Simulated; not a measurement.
# Timings for Zn15GeSi16P32: PBEsol and HSE06

The system is a supercell of composition Zn15GeSi16P32 with a charge of +2 per cell. A run at the HSE06 level (64 atoms, 1×1×1 shifted k mesh) finished in 18 s, on one NVIDIA GB200 GPU and 8 threads of an Arm Neoverse V2. Every run below took under a minute.

Cell: 64 atoms, edges of 10.705, 10.705 and 10.445 Å, angles of 90°, 18.70 Å³ per atom. Single point with forces, populations and analysis of states, computed with an electronic-structure code. Settings: plane waves to 420 eV with PAW; a 1×1×1 shifted k mesh; no spin polarisation; symmetry off. HSE06 took 18 s on one NVIDIA GB200 GPU and 8 threads of an Arm Neoverse V2. Result: gap 2.22 eV, largest force 0.372 eV/Å.

Starting cell: 64 atoms, edges of 10.705, 10.705 and 10.445 Å, angles of 90°, 18.70 Å³ per atom. Its atoms' positions may differ from those above. Relaxation of the atoms, computed with an electronic-structure code. Further output: populations. Settings: plane waves to 420 eV with PAW; a 1×1×1 shifted k mesh; no spin polarisation; symmetry off. PBEsol took 4.5 s on one NVIDIA GB200 GPU and 8 threads of an Arm Neoverse V2. Result: gap 1.36 eV.

The HSE06 run was launched with `dft run in.yaml --threads 8 --pin off --max-ram 118750MiB --runs-dir r --events-out ev --progress --plain --backend cuda --devices 0, --max-vram 170GiB`.

Times are wall-clock times, each measured once on a host shared with other jobs, which makes it rough. Other jobs may have used the GPU too. The times of the program are those of a development build of December 2026. Gaps lie between the cell's highest filled and lowest empty level on the k mesh. Results belong to these settings; their convergence is not shown here.
